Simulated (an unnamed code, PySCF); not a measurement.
# What r²SCAN cost for C3H12BN

C3H12BN (SMILES [BH3-][NH+](C)CC) has 17 atoms, and is taken here as neutral and with spin multiplicity 1.

Neighbour distances include: C–N 1.46 Å, C–C 1.52 Å, B–N 1.65 Å, N–H 1.02 Å. Single points, run with the unnamed code. Each run used 2 threads of an Arm Neoverse V2.
- r²SCAN-D4 (def2-SVP, 130 functions; no search from other starts): 2.4 s; energy −200.85692 hartree, HOMO–LUMO gap 7.27 eV
- HF (STO-3G, 37 functions): 0.18 s; energy −197.33164 hartree

No cost ratio is given, since the runs differ in settings.

Another geometry was used too. Neighbour distances include: C–N 1.47 to 1.48 Å, B–N 1.63 Å, C–C 1.52 Å, N–H 1.02 Å. NMR calculation, computed with PySCF 2.14.0 (with in-house routines). Settings: pcSseg-2 (348 functions); density fitting; ωB97X-D. Result: mean C shielding 147.9 ppm, mean H shielding 29.33 ppm, HOMO–LUMO gap 11.33 eV.

The r²SCAN-D4/def2-SVP run was launched with `dft run input.yaml --threads 2 --pin off --max-ram 6090MiB --events-out events.jsonl --progress --plain --runs-dir runs`.

Times are wall-clock times, each measured once on a shared host, where other jobs can slow it. The unnamed code was a development build of December 2026, and later builds may differ in speed. Unless noted, its times include a search for a lower state from other starts. Results belong to these settings; their convergence is not shown here.
